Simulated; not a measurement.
# C2H3NZn at 3 levels of theory: results, times and hardware

C2H3NZn has 7 atoms, and is taken here with a charge of +1 and with spin multiplicity 2. A run at the PBE0-D4/def2-TZVP level (159 basis functions) needed 12 s, on 4 threads of an Intel Xeon at 2.5 GHz, building on an earlier run. Every run below took under a minute.

Neighbour distances: Zn–C 1.93 Å, C–N 1.16 Å, C–H 1.10 Å. Single points, run with an electronic-structure code. Settings: def2-TZVP (159 functions); unrestricted; no search from other starts; started from an earlier run. Each one ran with 4 threads of an Intel Xeon at 2.5 GHz.

| Method | Energy (hartree) | Wall time |
| --- | --- | --- |
| PBE-D4 | −1911.38537 | 3.5 s |
| r²SCAN-D4 | −1911.72033 | 7.5 s |
| PBE0-D4 | −1911.39444 | 12 s |

No ratio to PBE-D4 is drawn for r²SCAN-D4 or PBE0-D4, because of a start from an earlier run.

The PBE0-D4 run was launched with `dft run in.yaml --threads 4 --pin off --events-out ev --progress --plain --max-ram 3916MiB`.

Each time is the wall time of a single run on a host shared with other jobs, which makes it rough. The times of the program are those of a development build of December 2026. The results hold for the settings shown, and need not be converged.
